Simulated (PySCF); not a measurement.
# What PBE0 and B3LYP cost for C6H15P2

C6H15P2 (SMILES CCC1C(CC)[PH+]1P) has 23 atoms, and is taken here with a charge of +1 and with spin multiplicity 1. An NMR calculation at the B3LYP/pcSseg-1 level (225 basis functions) took 46 s in PySCF, on 1 thread of an Arm Neoverse V2. Every run below took under a minute.

Neighbour distances include: P–P 2.18 Å, C–P 1.83 to 1.84 Å, C–C 1.51 to 1.52 Å, P–H 1.41 to 1.43 Å. NMR calculations, run with PySCF 2.14.0 (with in-house routines). Settings: pcSseg-1 (225 functions); density fitting. Hardware for each run: 1 thread of an Arm Neoverse V2.
- B3LYP: 46 s; mean C shielding 153.3 ppm, mean H shielding 29.14 ppm, HOMO–LUMO gap 6.78 eV
- PBE0 (continuum solvent, chloroform): 48 s; mean C shielding 160.2 ppm, mean H shielding 29.02 ppm, HOMO–LUMO gap 7.32 eV

No cost ratio is given, since the runs differ in settings.

Times are wall-clock times, each measured once on a host shared with other jobs, which makes it rough. Results belong to these settings; their convergence is not shown here.
